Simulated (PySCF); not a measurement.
# Si3N3H8 at 2 levels of theory: results, times and hardware

Si3N3H8 has 14 atoms, and is taken here with a charge of −1 and with spin multiplicity 1. An NMR calculation at the PBE0/pcSseg-1 level (163 basis functions) finished in 46 s in PySCF, on 1 thread of an Arm Neoverse N1. Every run below took under a minute.

Neighbour distances: Si–N 1.68 to 1.82 Å, Si–H 1.49 to 1.54 Å, N–H 1.01 Å. NMR calculations with field gradients and a triplet excitation, computed with PySCF 2.14.0 (with in-house routines). Settings: density fitting. Each run used 1 thread of an Arm Neoverse N1.

| Method | Basis | Mean H shielding (ppm) | HOMO–LUMO gap (eV) | Wall time | Notes |
| --- | --- | --- | --- | --- | --- |
| PBE0 | pcSseg-1 (163 functions) | 28.71 | 4.14 | 46 s | also fields on a grid |
| WP04 | def2-SVP (136 functions) | 29.54 | 4.59 | 28 s | continuum solvent, chloroform |

No cost ratio is given, since the runs differ in settings.

Times are wall-clock times, each measured once on a host shared with other jobs, which makes it rough. Results belong to these settings; their convergence is not shown here.
